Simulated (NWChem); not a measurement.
# The cost of calculations on BSiCl3F2

BSiCl3F2 (SMILES FB(F)[Si](Cl)(Cl)Cl) has 7 atoms, and is taken here as neutral and with spin multiplicity 1. A run at the B3LYP/6-31G* level (114 basis functions) finished in 35 s in NWChem, on 1 thread of an Intel Xeon 6975P-C (Granite Rapids). Every run below took under a minute.

Neighbour distances: Si–Cl 2.03 to 2.04 Å, B–Si 2.03 Å, B–F 1.31 Å. Single points with forces, run with NWChem 7.3.0. Hardware for each run: 1 thread of an Intel Xeon 6975P-C (Granite Rapids).

| Method | Basis | Energy (hartree) | HOMO–LUMO gap (eV) | Dipole (D) | Wall time |
| --- | --- | --- | --- | --- | --- |
| HF | 3-21G (79 functions) | −1881.88585 | 13.95 | 1.32 | 7.2 s |
| B3LYP | 6-31G* (114 functions) | −1894.86451 | 7.04 | 0.80 | 35 s |

No ratio is drawn from the two times, since the runs differ in settings.

The B3LYP/6-31G* run was launched with `nwchem bcl3f2si.nw > bcl3f2si.out`.

Times are wall-clock times, each measured once on a shared host, where other jobs can slow it. The results hold for the settings shown, and need not be converged.
